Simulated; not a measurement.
What r²SCAN and PBE0 cost for Si2NH4ClF2

Si2NH4ClF2 (SMILES F[SiH](F)N[SiH2]Cl) has 10 atoms, and is taken here as neutral and with spin multiplicity 3, which need not be its ground state. A run at the PBE0/def2-SVPD level (173 basis functions) took 33 s, on 2 threads of an Arm Neoverse V2. Every run below took under a minute.

Neighbour distances include: Si–Cl 2.07 Å, Si–F 1.61 Å, Si–N 1.71 to 1.73 Å, Si–H 1.47 to 1.48 Å. Single point, computed with an electronic-structure code. Settings: def2-SVPD (173 functions); unrestricted. PBE0 took 33 s on 2 threads of an Arm Neoverse V2. Result: energy −1294.86158 hartree.

Another geometry was used too. Neighbour distances include: Si–Cl 2.01 Å, Si–F 1.59 to 1.60 Å, Si–N 1.71 to 1.74 Å, Si–H 1.44 to 1.46 Å. Single point, computed with an electronic-structure code. Settings: def2-SVP (116 functions); unrestricted; no search from other starts. r²SCAN-D4 took 6.9 s on 2 threads of an Arm Neoverse V2. Result: energy −1295.29254 hartree.

The PBE0/def2-SVPD run was launched with:
    dft run input.yaml --threads 2 --pin off --max-ram 4350MiB --events-out events.jsonl --progress --plain --runs-dir runs

Each time is the wall time of a single run on a host shared with other jobs, which makes it rough. The times of the program are those of a development build of December 2026. Unless noted, its times include a search for a lower state from other starts. The results hold for the settings shown, and need not be converged.
